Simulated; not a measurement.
How long does CCSD(T) take for Mg2Zn2?

Mg2Zn2 has 4 atoms, and is taken here as neutral and with spin multiplicity 1. A run at the CCSD(T)/def2-TZVP level (160 basis functions) needed 99 s, on 2 threads of an Arm Neoverse V1, building on an earlier run. Every run below took under five minutes.

Neighbour distances: Zn–Zn 2.59 Å, Mg–Zn 2.80 Å, Mg–Mg 3.08 Å. Single points, computed with an electronic-structure code. Settings: def2-TZVP (160 functions); no search from other starts; started from an earlier run. Each one ran with 2 threads of an Arm Neoverse V1.

Method   Energy (hartree)  Correlation energy (hartree)  HOMO–LUMO gap (eV)  Wall time  Notes
PBE      −3958.19546       –                             2.09                3.9 s
B97M-V   −3958.15736       –                             2.12                16 s
r²SCAN   −3958.87359       –                             2.21                9.5 s
HF       −3954.79600       –                             6.39                3.8 s
HSE06    −3958.24123       –                             2.55                7.0 s
r²SCAN0  −3958.78131       –                             3.29                12 s
ωB97M-V  −3958.73763       –                             6.21                20 s
RPA@PBE  −3956.38825       −1.67293                      –                   8.0 s      20 frozen orbitals
CCSD(T)  −3956.02306       −1.22706                      –                   99 s       20 frozen orbitals

No ratio to PBE is drawn for the higher levels, because of a start from an earlier run.

The CCSD(T) run was launched with:
    dft run in.yaml --threads 2 --pin off --events-out ev --progress --plain --max-ram 4352MiB

Each time is the wall time of a single run on a host shared with other jobs, which makes it rough. The times of the program are those of a development build of December 2026. The results hold for the settings shown, and need not be converged.
